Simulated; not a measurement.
# The cost of calculations on C2H5ClFGe

C2H5ClFGe has 10 atoms, and is taken here with a charge of +1 and with spin multiplicity 1. A run at the r²SCAN-D4/def2-SVP level (117 basis functions) took 5.7 s, on 2 threads of an Intel Xeon at 2.5 GHz (Skylake/Cascade Lake).

Neighbour distances include: Ge–Cl 2.48 Å, Ge–C 2.06 Å, C–F 1.44 Å, C–C 1.52 Å. Single points, run with an electronic-structure code. Hardware for each run: 2 threads of an Intel Xeon at 2.5 GHz (Skylake/Cascade Lake).
- r²SCAN-D4 (def2-SVP, 117 functions; no search from other starts): 5.7 s; energy −2715.30274 hartree
- HF (STO-3G, 47 functions): 2.0 s; energy −2681.86775 hartree

No cost ratio is given, since the runs differ in settings.

The r²SCAN-D4/def2-SVP run was launched with `dft run input.yaml --threads 2 --pin off --max-ram 4350MiB --events-out events.jsonl --progress --plain --runs-dir runs`.

Each time is the wall time of a single run on a host shared with other jobs, which makes it rough. The times of the program are those of a development build of December 2026. Unless noted, its times include a search for a lower state from other starts. Results belong to these settings; their convergence is not shown here.
